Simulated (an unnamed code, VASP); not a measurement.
# The cost of calculations on SiC2

The system is a crystal of composition SiC2. A run at the HSE06 level (6 atoms, 6×6×2 k mesh) finished in 20 s in the unnamed code, on 4 threads of an Arm Neoverse V1.

Cell: 6 atoms, space group P-3m1, edges of 2.938, 2.938 and 7.226 Å, angles of 90°, 90° and 120°, 9.00 Å³ per atom. Single points with forces, stress and bands on a path, computed with the unnamed code. Settings: no spin polarisation. Each run used 4 threads of an Arm Neoverse V1.

| Method | Basis | k mesh | Gap (eV) | Pressure (GPa) | Largest force (eV/Å) | Wall time |
| --- | --- | --- | --- | --- | --- | --- |
| PBE | PAW, 420 eV | 12×12×4 | 1.59 | 3.2 | 0.325 | 1.7 s |
| r²SCAN | PAW, 500 eV | 12×12×4 | 1.86 | 0.0 | 0.003 | 3.1 s |
| HSE06 | PAW, 420 eV | 6×6×2 | 2.56 | −2.5 | 0.288 | 20 s |
| PBE0 | PAW, 420 eV | 6×6×2 | 3.29 | −2.7 | 0.290 | 19 s |

No ratio to PBE is drawn for r²SCAN, HSE06 or PBE0, since the runs differ in settings.

Starting cell: 6 atoms, space group P-3m1, edges of 2.932, 2.932 and 7.447 Å, angles of 90°, 90° and 120°, 9.24 Å³ per atom. Relaxation of cell and atoms, run with VASP 6.6.1. Settings: plane waves to 600 eV with PAW (C, Si); a 12×12×4 k mesh; no spin polarisation. r²SCAN result: relaxed volume 9.13 Å³/atom, gap 0.52 eV.

r²SCAN includes a first step with PBE.

The HSE06 run was launched with `dft run input.yaml --threads 4 --pin off --max-ram 6451MiB --backend cpu --events-out ev --progress --plain --runs-dir out`.

Times are wall-clock times, each measured once on a host shared with other jobs, which makes it rough. The unnamed code was a development build of December 2026, and later builds may differ in speed. Gaps are read on the k mesh, which can miss the band edges. Results belong to these settings; their convergence is not shown here.
